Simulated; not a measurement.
# Timings for Mo3Si4: PBE and r²SCAN

The system is a crystal of composition Mo3Si4. A run at the r²SCAN level (7 atoms, 14×14×14 k mesh) took 71 s, on 1 thread of an Intel Xeon 6975P-C (Granite Rapids).

Cell: 7 atoms, space group I4/mmm, edges of 9.781 Å, angles of 161.2°, 161.2° and 26.7°, 13.90 Å³ per atom. Single points with forces and stress, run with an electronic-structure code. Settings: a 14×14×14 k mesh; no spin polarisation. Each run used 1 thread of an Intel Xeon 6975P-C (Granite Rapids).
- PBE (plane waves to 420 eV with PAW; also bands on a path, DOS, Bader charges, populations and fields on a grid): 2.1 min; no gap, pressure 0.0 GPa, largest force 0.003 eV/Å
- r²SCAN (plane waves to 500 eV with PAW): 71 s; no gap, pressure −3.5 GPa, largest force 0.056 eV/Å

No ratio is drawn from the two times, since the runs differ in settings.

The r²SCAN run was launched with `dft run input.yaml --threads 1 --pin off --max-ram 2560MiB --backend cpu --events-out ev --progress --plain --runs-dir out`.

Each time is the wall time of a single run on a host shared with other jobs, which makes it rough. The program was a development build of December 2026, and later builds may differ in speed. The results hold for the settings shown, and need not be converged.
